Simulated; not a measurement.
# What HF and r²SCAN cost for C4H8N2Si

C4H8N2Si (SMILES [SiH3]Cc1cn[nH]c1) has 15 atoms, and is taken here as neutral and with spin multiplicity 1. A run at the r²SCAN-D4/def2-SVP level (142 basis functions) finished in 2.1 s, on 4 threads of an Arm Neoverse V1. Every run below took under ten seconds.

Neighbour distances include: Si–C 1.91 Å, N–N 1.33 Å, C–N 1.32 to 1.35 Å, C–C 1.38 to 1.48 Å. Single points, run with an electronic-structure code. Each run used 4 threads of an Arm Neoverse V1.
- r²SCAN-D4 (def2-SVP, 142 functions; no search from other starts): 2.1 s; energy −555.74498 hartree
- HF (STO-3G, 47 functions): 0.20 s; energy −547.33622 hartree

No cost ratio is given, since the runs differ in settings.

The r²SCAN-D4/def2-SVP run was launched with `dft run input.yaml --threads 4 --pin off --max-ram 7830MiB --events-out events.jsonl --progress --plain --runs-dir runs`.

Each time is the wall time of a single run on a shared host, where other jobs can slow it. The program was a development build of December 2026, and later builds may differ in speed. Unless noted, its times include a search for a lower state from other starts. Results belong to these settings; their convergence is not shown here.
